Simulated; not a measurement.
# C5H6AlF3 at 2 levels of theory: results, times and hardware

C5H6AlF3 (SMILES C#C[CH2][Al]([CH3])[C](F)(F)F) has 15 atoms, and is taken here as neutral and with spin multiplicity 1. A run at the r²SCAN-D4/def2-SVP level (160 basis functions) needed 4.5 s, on 2 threads of an Arm Neoverse V1. Every run below took under ten seconds.

Neighbour distances: Al–C 1.98 to 2.09 Å, C–F 1.36 to 1.38 Å, C–C 1.20 to 1.45 Å, C–H 1.05 to 1.10 Å. Single points, run with an electronic-structure code. Hardware for each run: 2 threads of an Arm Neoverse V1.

| Method | Basis | Energy (hartree) | HOMO–LUMO gap (eV) | Wall time | Notes |
| --- | --- | --- | --- | --- | --- |
| r²SCAN-D4 | def2-SVP (160 functions) | −735.31471 | 4.13 | 4.5 s | no search from other starts |
| HF | STO-3G (55 functions) | −723.61194 | – | 0.40 s |  |

No cost ratio is given, since the runs differ in settings.

The r²SCAN-D4/def2-SVP run was launched with `dft run input.yaml --threads 2 --pin off --max-ram 5220MiB --events-out events.jsonl --progress --plain --runs-dir runs`.

Each time is the wall time of a single run on a shared host, where other jobs can slow it. The times of the program are those of a development build of December 2026. Unless noted, its times include a search for a lower state from other starts. Results belong to these settings; their convergence is not shown here.
